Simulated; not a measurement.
# What PBE and CCSD(T) cost for GeH6O

GeH6O has 8 atoms, and is taken here as neutral and with spin multiplicity 1. A run at the CCSD(T)/def2-TZVPP level (163 basis functions) finished in 33 s, on 2 threads of an Arm Neoverse V2. Every run below took under a minute.

Neighbour distances: Ge–H 1.53 to 1.54 Å, O–H 0.96 Å. No bond of normal length joins GeH4 and H2O, which come within 3.03 Å. Single points, run with an electronic-structure code. Hardware for each run: 2 threads of an Arm Neoverse V2.

| Method | Basis | Energy (hartree) | Correlation energy (hartree) | HOMO–LUMO gap (eV) | Wall time | Notes |
| --- | --- | --- | --- | --- | --- | --- |
| BLYP-D4 | def2-TZVPP (163 functions) | −2155.88797 | – | – | 1.4 s |  |
| PBE-D4 | def2-TZVPP (163 functions) | −2155.44371 | – | – | 1.2 s |  |
| B97M-V | def2-TZVPP (163 functions) | −2155.44346 | – | – | 6.0 s |  |
| r²SCAN-D4 | def2-TZVPP (163 functions) | −2155.80133 | – | – | 2.7 s |  |
| B3LYP-D4 | def2-TZVPP (163 functions) | −2155.91524 | – | – | 1.7 s |  |
| PBE0-D4 | def2-TZVPP (163 functions) | −2155.50461 | – | 9.34 | 1.9 s |  |
| ωB97M-V | def2-TZVPP (163 functions) | −2155.68838 | – | – | 6.0 s |  |
| PBE-QIDH | def2-TZVPP (163 functions) | −2155.16838 | – | – | 3.0 s | 10 frozen orbitals |
| MP2 | def2-QZVPP (326 functions) | −2154.61639 | −0.82786 | – | 11 s | 10 frozen orbitals |
| RPA@PBE | def2-TZVPP (163 functions) | −2154.59192 | −0.88940 | – | 3.0 s | 10 frozen orbitals |
| CCSD(T) | def2-TZVPP (163 functions) | −2154.32619 | −0.58431 | – | 33 s | 10 frozen orbitals |

At the same numerical settings on the same kind of machine, PBE-QIDH/def2-TZVPP took about 2.4 times as long as PBE-D4/def2-TZVPP, RPA@PBE/def2-TZVPP about 2.4 times and CCSD(T)/def2-TZVPP about 26 times. No ratio to PBE-D4/def2-TZVPP is drawn for MP2/def2-QZVPP, since the runs differ in settings.

The CCSD(T)/def2-TZVPP run was launched with `dft run in.yaml --threads 2 --pin off --events-out ev --progress --plain --max-ram 4352MiB`.

Each time is the wall time of a single run on a shared host, where other jobs can slow it. The times of the program are those of a development build of December 2026. Unless noted, its times include a search for a lower state from other starts. The results hold for the settings shown, and need not be converged.
